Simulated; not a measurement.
# C2H4B at 3 levels of theory: results, times and hardware

C2H4B (SMILES [B+]1CC1) has 7 atoms, and is taken here with a charge of +1 and with spin multiplicity 1. A geometry optimisation at the PBE0-D4/def2-SVPD level (92 basis functions) finished in 15 s, on 2 threads of an Intel Xeon Platinum 8488C (Sapphire Rapids). Every run below took under a minute.

Neighbour distances: C–C 1.78 Å, B–C 1.44 Å, C–H 1.09 Å. Single points, computed with an electronic-structure code. Each one ran with 1 thread of an Arm Neoverse V2.

| Method | Basis | Energy (hartree) | Wall time | Notes |
| --- | --- | --- | --- | --- |
| r²SCAN-D4 | def2-SVP (62 functions) | −102.88786 | 1.3 s | no search from other starts |
| HF | STO-3G (19 functions) | −101.11803 | 0.08 s |  |

No ratio is drawn from the two times, since the runs differ in settings.

Neighbour distances at the start: C–C 1.35 Å, B–C 1.46 to 1.68 Å, C–H 1.07 to 1.15 Å. Geometry optimisation, computed with an electronic-structure code. Settings: def2-SVPD (92 functions). PBE0-D4 took 15 s on 2 threads of an Intel Xeon Platinum 8488C (Sapphire Rapids). Result: energy −102.78287 hartree.

The PBE0-D4/def2-SVPD run was launched with `dft run input.yaml --threads 2 --pin off --max-ram 3072MiB --backend cpu --events-out ev --progress --plain --runs-dir out`.

Times are wall-clock times, each measured once on a shared host, where other jobs can slow it. The program was a development build of December 2026, and later builds may differ in speed. Unless noted, its times include a search for a lower state from other starts. Results belong to these settings; their convergence is not shown here.
